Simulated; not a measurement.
# What PBE and r²SCAN cost for Sc2Si2Se

The system is a crystal of composition Sc2Si2Se. A run at the r²SCAN level (5 atoms, 12×12×6 k mesh) finished in 2.6 min, on 1 thread of an Arm Neoverse V1. Every run below took under five minutes.

Cell: 5 atoms, space group P-3m1, edges of 3.740, 3.740 and 7.911 Å, angles of 90°, 90° and 120°, 19.17 Å³ per atom. Single points with forces, stress, bands on a path, DOS, Bader charges and populations, run with an electronic-structure code. Settings: a 12×12×6 k mesh; no spin polarisation. Each one ran with 1 thread of an Arm Neoverse V1.
- LDA (plane waves to 420 eV with PAW; also fields on a grid): 1.9 min; no gap, pressure −5.6 GPa, largest force 0.135 eV/Å
- PBE (plane waves to 420 eV with PAW): 1.9 min; no gap, pressure 0.0 GPa, largest force 0.005 eV/Å
- r²SCAN (plane waves to 500 eV with PAW; also fields on a grid): 2.6 min; no gap, pressure −0.6 GPa, largest force 0.131 eV/Å

No ratio to PBE is drawn for r²SCAN, since the runs differ in settings.

The r²SCAN run was launched with `dft run input.yaml --threads 1 --pin off --max-ram 2560MiB --backend cpu --events-out ev --progress --plain --runs-dir out`.

Each time is the wall time of a single run on a shared host, where other jobs can slow it. The program was a development build of December 2026, and later builds may differ in speed. Results belong to these settings; their convergence is not shown here.
